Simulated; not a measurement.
# The cost of calculations on CH2FLiO

CH2FLiO has 6 atoms, and is taken here as neutral and with spin multiplicity 1. A run at the r²SCAN-D4/def2-SVP level (61 basis functions) took 1.1 s, on 2 threads of an Arm Neoverse V1. Every run below took under ten seconds.

Neighbour distances include: C–O 1.33 Å, Li–F 1.65 Å, Li–O 2.38 Å, Li–C 1.97 Å. Single points, run with an electronic-structure code. Each one ran with 2 threads of an Arm Neoverse V1.
- r²SCAN-D4 (def2-SVP, 61 functions; no search from other starts): 1.1 s; energy −221.58190 hartree
- HF (STO-3G, 22 functions): 0.08 s; energy −217.69570 hartree

No cost ratio is given, since the runs differ in settings.

The r²SCAN-D4/def2-SVP run was launched with `dft run input.yaml --threads 2 --pin off --max-ram 4350MiB --events-out events.jsonl --progress --plain --runs-dir runs`.

Each time is the wall time of a single run on a shared host, where other jobs can slow it. The program was a development build of December 2026, and later builds may differ in speed. Unless noted, its times include a search for a lower state from other starts. Results belong to these settings; their convergence is not shown here.
